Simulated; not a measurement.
# How long does CCSD(T) take for LiAl2H3S?

LiAl2H3S has 7 atoms, and is taken here as neutral and with spin multiplicity 1. A run at the CCSD(T)/def2-TZVPP level (187 basis functions) took 18 s, on 2 threads of an Intel Xeon Platinum 8488C (Sapphire Rapids). Every run below took under a minute.

Neighbour distances include: Al–S 2.11 Å, Al–Al 2.57 Å, Li–S 2.21 Å, Li–Al 2.52 Å. Single points, computed with an electronic-structure code. Settings: def2-TZVPP (187 functions). Hardware for each run: 2 threads of an Intel Xeon Platinum 8488C (Sapphire Rapids).
- PBE-D4: 1.6 s; energy −892.00104 hartree
- r²SCAN-D4: 2.6 s; energy −892.38395 hartree
- B3LYP-D4: 2.1 s; energy −892.55421 hartree
- PBE0-D4: 2.0 s; energy −892.08630 hartree, HOMO–LUMO gap 4.30 eV
- ωB97M-V: 6.0 s; energy −892.39747 hartree
- CCSD(T) (15 frozen orbitals): 18 s; energy −891.10343 hartree, correlation energy −0.43716 hartree

On like hardware and at like settings, r²SCAN-D4 took about 1.7 times as long as PBE-D4, ωB97M-V about 3.9 times and CCSD(T) about 11 times.

The CCSD(T) run was launched with `dft run in.yaml --threads 2 --pin off --events-out ev --progress --plain --max-ram 4352MiB`.

Each time is the wall time of a single run on a shared host, where other jobs can slow it. The program was a development build of December 2026, and later builds may differ in speed. Unless noted, its times include a search for a lower state from other starts. The results hold for the settings shown, and need not be converged.
